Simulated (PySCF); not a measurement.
# How long does PBE0 take for C6H11Ga?

C6H11Ga (SMILES C=[CH][Ga]1[CH2]CC[CH2]1) has 18 atoms, and is taken here as neutral and with spin multiplicity 1. An NMR calculation at the PBE0/pcSseg-1 level (198 basis functions) took 69 s in PySCF, on 1 thread of an Arm Neoverse N1. Every run below took under five minutes.

Neighbour distances: Ga–C 2.04 to 2.06 Å, C–C 1.33 to 1.54 Å, C–H 1.08 to 1.10 Å. NMR calculations, computed with PySCF 2.14.0 (with in-house routines). Settings: density fitting. Each run used 1 thread of an Arm Neoverse N1.
- BP86 (def2-SVP, 171 functions): 53 s; mean C shielding 126.9 ppm, mean H shielding 28.84 ppm, HOMO–LUMO gap 3.48 eV
- PBE0 (pcSseg-1, 198 functions; also field gradients and fields on a grid): 69 s; mean C shielding 118.8 ppm, mean H shielding 28.83 ppm, HOMO–LUMO gap 5.48 eV

No ratio is drawn from the two times, since the runs differ in settings.

Each time is the wall time of a single run on a shared host, where other jobs can slow it. The results hold for the settings shown, and need not be converged.
